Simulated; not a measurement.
TiSiH3 at 10 levels of theory: results, times and hardware

TiSiH3 has 5 atoms, and is taken here as neutral and with spin multiplicity 4, which need not be its ground state. A run at the CCSDT(Q)/def2-SVP level (64 basis functions) took 5.6 min, on 1 thread of an Arm Neoverse V1. Every run below took under ten minutes.

Neighbour distances: Ti–Si 2.63 Å, Si–H 1.50 Å. Single points, computed with an electronic-structure code.

Method    Basis                       Energy (hartree)  Correlation energy (hartree)  Wall time  Hardware                                            Notes
PBE       def2-SVP (64 functions)     −1140.05577       –                             46 s       1 thread, Arm Neoverse V1                           unrestricted
r²SCAN    def2-SVP (64 functions)     −1140.38707       –                             3.0 min    1 thread, Arm Neoverse V1                           unrestricted
HF        def2-SVP (64 functions)     −1138.86134       –                             15 s       1 thread, Arm Neoverse V1                           unrestricted
B3LYP     def2-SVP (64 functions)     −1140.48602       –                             15 s       1 thread, Arm Neoverse V1                           unrestricted
PBE0      def2-SVP (64 functions)     −1140.12075       –                             16 s       1 thread, Arm Neoverse V1                           unrestricted
ωB97M-V   def2-SVP (64 functions)     −1140.35155       –                             88 s       1 thread, Arm Neoverse V1                           unrestricted
B2PLYP    def2-SVP (64 functions)     −1140.05219       –                             24 s       1 thread, Arm Neoverse V1                           14 frozen orbitals; unrestricted
RPA@PBE   def2-SVP (64 functions)     −1139.15920       −0.34219                      50 s       1 thread, Arm Neoverse V1                           14 frozen orbitals; unrestricted
CCSD(T)   def2-SVP (64 functions)     −1139.03464       −0.17330                      1.9 min    1 thread, Arm Neoverse V1                           14 frozen orbitals; unrestricted
CCSD(T)   def2-TZVPP (148 functions)  −1139.28937       −0.21852                      47 s       1 × NVIDIA H100 + 2 threads, AMD EPYC 7R13 (Zen 3)  14 frozen orbitals; restricted open-shell; also forces
CCSDT(Q)  def2-SVP (64 functions)     −1139.03620       −0.17486                      5.6 min    1 thread, Arm Neoverse V1                           14 frozen orbitals; unrestricted

No ratio to PBE/def2-SVP is drawn for the higher levels, because of different hardware or settings or searches for a lower state. CCSDT(Q)/def2-SVP lies 1.56 millihartree below CCSD(T)/def2-SVP. The T1 diagnostic reaches 0.055, so coupled cluster is less dependable here than usual.

The CCSDT(Q)/def2-SVP run was launched with:
    dft run in.yaml --threads 1 --pin off --events-out ev --progress --plain --max-ram 2393MiB

Times are wall-clock times, each measured once on a shared host, where other jobs can slow it. Other jobs may have used the GPU too. The times of the program are those of a development build of December 2026. Unless noted, its times include a search for a lower state from other starts. Results belong to these settings; their convergence is not shown here.
